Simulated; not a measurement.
What PBE and HSE06 cost for ZrIn3

The system is a crystal of composition ZrIn3. A run at the HSE06 level (4 atoms, 6×6×6 k mesh) took 87 s, on 2 threads of an Arm Neoverse V2.

Cell: 4 atoms, space group Pm-3m, edges of 4.507 Å, angles of 90°, 22.89 Å³ per atom. Single points with forces and stress, run with an electronic-structure code. Settings: no spin polarisation. Hardware for each run: 2 threads of an Arm Neoverse V2.

Method  Basis        k mesh  Gap (eV)  Pressure (GPa)  Wall time  Notes
PBE     PAW, 420 eV  8×8×8   none      0.0             2.2 s
r²SCAN  PAW, 500 eV  8×8×8   none      −1.8            8.4 s      also populations and fields on a grid
HSE06   PAW, 420 eV  6×6×6   none      −1.8            87 s       also populations and fields on a grid

No ratio to PBE is drawn for r²SCAN or HSE06, since the runs differ in settings.

Starting cell: 4 atoms, space group Pm-3m, edges of 4.461 Å, angles of 90°, 22.19 Å³ per atom. Relaxations of cell and atoms, run with an electronic-structure code. Settings: a 10×10×10 k mesh; no spin polarisation.

Method  Basis        Relaxed volume (Å³/atom)  Gap (eV)  Wall time  Hardware
PBE     PAW, 420 eV  22.97                     none      31 s       1 thread, Intel Xeon 6975P-C (Granite Rapids)
r²SCAN  PAW, 500 eV  22.40                     none      51 s       1 thread, virtual AMD Turin (Zen 5)

No ratio is drawn from the two times, since the runs differ in hardware and settings.

The HSE06 run was launched with:
    dft run input.yaml --threads 2 --pin off --max-ram 2662MiB --backend cpu --events-out ev --progress --plain --runs-dir out

Each time is the wall time of a single run on a shared host, where other jobs can slow it. The program was a development build of December 2026, and later builds may differ in speed. The results hold for the settings shown, and need not be converged.
